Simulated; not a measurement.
# WS4: results and run times by method

The system is a crystal of composition WS4. A run at the r²SCAN level (10 atoms, 6×6×4 k mesh) took 28 s, on 1 thread of an Intel Xeon Platinum 8488C (Sapphire Rapids).

Cell: 10 atoms, space group P6/mmm, edges of 6.278, 6.278 and 7.230 Å, angles of 90°, 90° and 120°, 24.68 Å³ per atom. Single points with forces and stress, run with an electronic-structure code. Settings: a 6×6×4 k mesh; no spin polarisation. Each run used 1 thread of an Intel Xeon Platinum 8488C (Sapphire Rapids).
- PBE (plane waves to 420 eV with PAW): 14 s; no gap, pressure 0.1 GPa, largest force 0.015 eV/Å
- r²SCAN (plane waves to 500 eV with PAW): 28 s; no gap, pressure −1.4 GPa, largest force 0.497 eV/Å

No cost ratio is given, since the runs differ in settings.

The r²SCAN run was launched with `dft run input.yaml --threads 1 --pin off --max-ram 2560MiB --backend cpu --events-out ev --progress --plain --runs-dir out`.

Each time is the wall time of a single run on a shared host, where other jobs can slow it. The program was a development build of December 2026, and later builds may differ in speed. The results hold for the settings shown, and need not be converged.
